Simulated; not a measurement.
# Timings for Ca3: PBE, CCSD(T) and more

Ca3 has 3 atoms, and is taken here as neutral and with spin multiplicity 3, which need not be its ground state. A run at the CCSD(T)/def2-TZVPP level (108 basis functions) finished in 10 s, on 4 threads of an Arm Neoverse V2, building on an earlier run. Every run below took under a minute.

Neighbour distances: Ca–Ca 3.45 to 3.74 Å. Single points, computed with an electronic-structure code. Settings: unrestricted; no search from other starts. Hardware for each run: 4 threads of an Arm Neoverse V2.

| Method | Basis | Energy (hartree) | Correlation energy (hartree) | Wall time | Notes |
| --- | --- | --- | --- | --- | --- |
| LDA | def2-TZVP (108 functions) | −2027.15123 | – | 1.2 s | started from an earlier run |
| PBE | def2-TZVP (108 functions) | −2032.00766 | – | 3.1 s | started from an earlier run |
| r²SCAN | def2-TZVP (108 functions) | −2032.54856 | – | 8.0 s | started from an earlier run |
| HF | 6-31G (81 functions) | −2030.09746 | – | 1.1 s |  |
| LC-ωPBE | def2-TZVP (108 functions) | −2032.17711 | – | 7.0 s | started from an earlier run |
| r²SCANh | def2-TZVP (108 functions) | −2032.54893 | – | 9.0 s | started from an earlier run |
| ωB97M-V | def2-TZVP (108 functions) | −2032.56449 | – | 16 s | started from an earlier run |
| MP2 | def2-TZVP (108 functions) | −2030.80600 | −0.58369 | 1.8 s | 15 frozen orbitals; started from an earlier run |
| RPA@PBE | def2-TZVP (108 functions) | −2031.15879 | −0.99298 | 3.0 s | 15 frozen orbitals; started from an earlier run |
| CCSD(T) | def2-TZVPP (108 functions) | −2030.89575 | −0.67344 | 10 s | 15 frozen orbitals; started from an earlier run |

No ratio to PBE/def2-TZVP is drawn for the higher levels, because of different settings or a start from an earlier run. ⟨S²⟩ of the unrestricted determinant reaches 2.83, against 2.00 for a pure spin state. The T1 diagnostic reaches 0.063, so coupled cluster is less dependable here than usual.

The CCSD(T)/def2-TZVPP run was launched with `dft run in.yaml --threads 4 --pin off --events-out ev --progress --plain --max-ram 3916MiB`.

Times are wall-clock times, each measured once on a shared host, where other jobs can slow it. The times of the program are those of a development build of December 2026. The results hold for the settings shown, and need not be converged.
